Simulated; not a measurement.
# How long does CCSDT(Q) take for SiP2?

SiP2 has 3 atoms, and is taken here as neutral and with spin multiplicity 1. A run at the CCSDT(Q)/cc-pVTZ level (102 basis functions) took 15 s, on one NVIDIA H100 GPU and 2 threads of an AMD EPYC 7R13 (Zen 3). Every run below took under a minute.

Neighbour distances: P–P 2.05 Å, Si–P 2.22 Å. Single points, computed with an electronic-structure code.

| Method | Basis | Energy (hartree) | Correlation energy (hartree) | HOMO–LUMO gap (eV) | Wall time | Hardware | Notes |
| --- | --- | --- | --- | --- | --- | --- | --- |
| LDA | cc-pVDZ (54 functions) | −968.51434 | – | – | 0.75 s | 1 thread, Arm Neoverse V1 |  |
| PBE | cc-pVDZ (54 functions) | −971.72529 | – | 1.74 | 1.1 s | 1 thread, Arm Neoverse V1 |  |
| r²SCAN | cc-pVDZ (54 functions) | −972.09909 | – | – | 2.6 s | 1 thread, Arm Neoverse V1 |  |
| HF | cc-pVDZ (54 functions) | −970.38759 | – | 9.01 | 0.51 s | 1 thread, Arm Neoverse V1 |  |
| B3LYP | cc-pVDZ (54 functions) | −972.22675 | – | – | 1.3 s | 1 thread, Arm Neoverse V1 |  |
| PBE0 | cc-pVDZ (54 functions) | −971.80308 | – | 3.55 | 1.4 s | 1 thread, Arm Neoverse V1 |  |
| ωB97M-V | cc-pVDZ (54 functions) | −972.13161 | – | 7.54 | 6.0 s | 1 thread, Arm Neoverse V1 |  |
| B2PLYP | cc-pVDZ (54 functions) | −971.79370 | – | – | 2.1 s | 1 thread, Arm Neoverse V1 | 15 frozen orbitals |
| MP2 | cc-pVDZ (54 functions) | −970.68826 | −0.30067 | – | 1.3 s | 1 thread, Arm Neoverse V1 | 15 frozen orbitals; also forces |
| RPA@PBE | cc-pVDZ (54 functions) | −970.86671 | −0.50288 | – | 1.6 s | 1 thread, Arm Neoverse V1 | 15 frozen orbitals |
| SC-NEVPT2(4,4) | cc-pVDZ (54 functions) | −970.68388 | – | – | 11 s | 1 thread, Arm Neoverse V1 | frozen core; also forces |
| CCSD(T) | cc-pVDZ (54 functions) | −970.73418 | −0.34660 | – | 1.1 s | 1 thread, Arm Neoverse V1 | 15 frozen orbitals |
| CCSD(T) | def2-QZVPP (210 functions) | −970.89492 | −0.45731 | – | 27 s | 1 thread, Arm Neoverse V1 | 15 frozen orbitals |
| BCCD(T) | cc-pVDZ (54 functions) | −970.73433 | −0.34674 | – | 1.2 s | 1 thread, Arm Neoverse V1 | 15 frozen orbitals |
| CCSDT(Q) | cc-pVDZ (54 functions) | −970.73688 | −0.34929 | – | 9.5 s | 1 thread, Arm Neoverse V1 | 15 frozen orbitals |
| CCSDT(Q) | cc-pVTZ (102 functions) | −970.85730 | −0.43285 | – | 15 s | 1 × NVIDIA H100 + 2 threads, AMD EPYC 7R13 (Zen 3) | 15 frozen orbitals |

At the same numerical settings on the same kind of machine, RPA@PBE/cc-pVDZ took about 1.5 times as long as PBE/cc-pVDZ, CCSD(T)/cc-pVDZ about 1.1 times and CCSDT(Q)/cc-pVDZ about 8.8 times. No ratio to PBE/cc-pVDZ is drawn for some of the others, since the runs differ in hardware or settings. CCSDT(Q)/cc-pVDZ lies 2.70 millihartree below CCSD(T)/cc-pVDZ.

The CCSDT(Q)/cc-pVTZ run was launched with `dft run in.yaml --threads 2 --pin off --events-out ev --progress --plain --max-ram 24576MiB --backend cuda --devices 0, --max-vram 18GiB`.

Times are wall-clock times, each measured once on a shared host, where other jobs can slow it. Other jobs may have used the GPU too. The program was a development build of December 2026, and later builds may differ in speed. Unless noted, its times include a search for a lower state from other starts. Results belong to these settings; their convergence is not shown here.
